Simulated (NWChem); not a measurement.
# C2H4FP: results and run times by method

C2H4FP (SMILES CC(F)=P) has 8 atoms, and is taken here as neutral and with spin multiplicity 1. A run at the B3LYP/6-31G* level (72 basis functions) finished in 43 s in NWChem, on 1 thread of an Intel Xeon Platinum 8259CL (Cascade Lake). Every run below took under a minute.

Neighbour distances include: C–P 1.68 Å, C–F 1.35 Å, C–C 1.48 Å, P–H 1.40 Å. Single points with forces, computed with NWChem 7.3.0. Each run used 1 thread of an Intel Xeon Platinum 8259CL (Cascade Lake).
- HF (3-21G, 48 functions): 3.6 s; energy −515.48007 hartree, dipole 1.75 D
- B3LYP (6-31G*, 72 functions; Cartesian functions): 43 s; energy −519.77292 hartree, HOMO–LUMO gap 5.34 eV, dipole 1.47 D

No cost ratio is given, since the runs differ in settings.

The B3LYP/6-31G* run was launched with `python run.py`.

Each time is the wall time of a single run on a shared host, where other jobs can slow it. The results hold for the settings shown, and need not be converged.
